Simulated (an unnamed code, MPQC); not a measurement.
# What LDA and CCSD(T) cost for CH2AlN

CH2AlN (SMILES [CH]1=[N][AlH]1) has 5 atoms, and is taken here as neutral and with spin multiplicity 1. A run at the CCSD(T)/def2-TZVPP level (132 basis functions) needed 6.0 s in the unnamed code, on 2 threads of an Arm Neoverse V1. Every run below took under five minutes.

Neighbour distances include: Al–N 1.84 Å, Al–C 1.83 Å, C–N 1.29 Å, Al–H 1.56 Å. Single points, computed with the unnamed code. Hardware for each run: 2 threads of an Arm Neoverse V1.

| Method | Basis | Energy (hartree) | Correlation energy (hartree) | HOMO–LUMO gap (eV) | Dipole (D) | Wall time | Notes |
| --- | --- | --- | --- | --- | --- | --- | --- |
| LDA | def2-TZVPP (132 functions) | −334.59206 | – | 2.38 | – | 0.65 s |  |
| BLYP-D4 | def2-TZVPP (132 functions) | −336.44033 | – | 2.47 | – | 1.1 s |  |
| B97M-V | def2-TZVPP (132 functions) | −336.38925 | – | 2.88 | – | 4.3 s |  |
| r²SCAN-D4 | def2-TZVPP (132 functions) | −336.37138 | – | 2.96 | 2.26 | 2.1 s | also forces |
| HSE06-D4 | def2-TZVPP (132 functions) | −336.21495 | – | 3.63 | – | 1.4 s |  |
| PBE0-D4 | def2-TZVPP (132 functions) | −336.22587 | – | 4.39 | – | 1.1 s |  |
| r²SCAN0-D4 | def2-TZVPP (132 functions) | −336.34993 | – | 4.73 | – | 2.3 s |  |
| PBE-QIDH | def2-TZVPP (132 functions) | −336.11652 | – | – | – | 1.9 s | 7 frozen orbitals |
| MP2 | cc-pV(Q+d)Z (234 functions) | −335.82348 | −0.45105 | – | – | 4.5 s | 7 frozen orbitals |
| RPA@PBE | def2-TZVPP (132 functions) | −336.02422 | −0.69756 | – | – | 2.5 s | 7 frozen orbitals |
| CCSD(T) | def2-TZVPP (132 functions) | −335.82284 | −0.46053 | – | – | 6.0 s | 7 frozen orbitals |

On like hardware and at like settings, PBE-QIDH/def2-TZVPP took about 1.8 times as long as BLYP-D4/def2-TZVPP, RPA@PBE/def2-TZVPP about 2.3 times and CCSD(T)/def2-TZVPP about 5.5 times. No ratio to BLYP-D4/def2-TZVPP is drawn for r²SCAN-D4/def2-TZVPP or MP2/cc-pV(Q+d)Z, since the runs differ in settings.

Another geometry was used too. Neighbour distances include: Al–N 1.79 Å, Al–C 1.92 Å, C–N 1.35 Å, Al–H 1.53 Å. Single points, computed with MPQC 2.3.1. Settings: started from an earlier run.

| Method | Basis | Energy (hartree) | Correlation energy (hartree) | HOMO–LUMO gap (eV) | Wall time | Hardware | Notes |
| --- | --- | --- | --- | --- | --- | --- | --- |
| HF | def2-SVP (56 functions) | −335.15306 | – | 10.36 | 4.5 s | 1 thread, Arm Neoverse V2 | also forces |
| KMLYP | pcseg-2 (122 functions) | −335.97011 | – | 6.76 | 75 s | 1 thread, Arm Neoverse V1 |  |
| MP2 | def2-SVP (56 functions) | −335.50186 | −0.34880 | – | 8.7 s | 1 thread, Arm Neoverse V2 | 7 frozen orbitals; also forces |

No ratio to HF/def2-SVP is drawn for KMLYP/pcseg-2 or MP2/def2-SVP, since the runs differ in hardware or settings.

The CCSD(T)/def2-TZVPP run was launched with `dft run in.yaml --threads 2 --pin off --events-out ev --progress --plain --max-ram 4352MiB`.

Times are wall-clock times, each measured once on a host shared with other jobs, which makes it rough. The unnamed code was a development build of December 2026, and later builds may differ in speed. Unless noted, its times include a search for a lower state from other starts. Results belong to these settings; their convergence is not shown here.
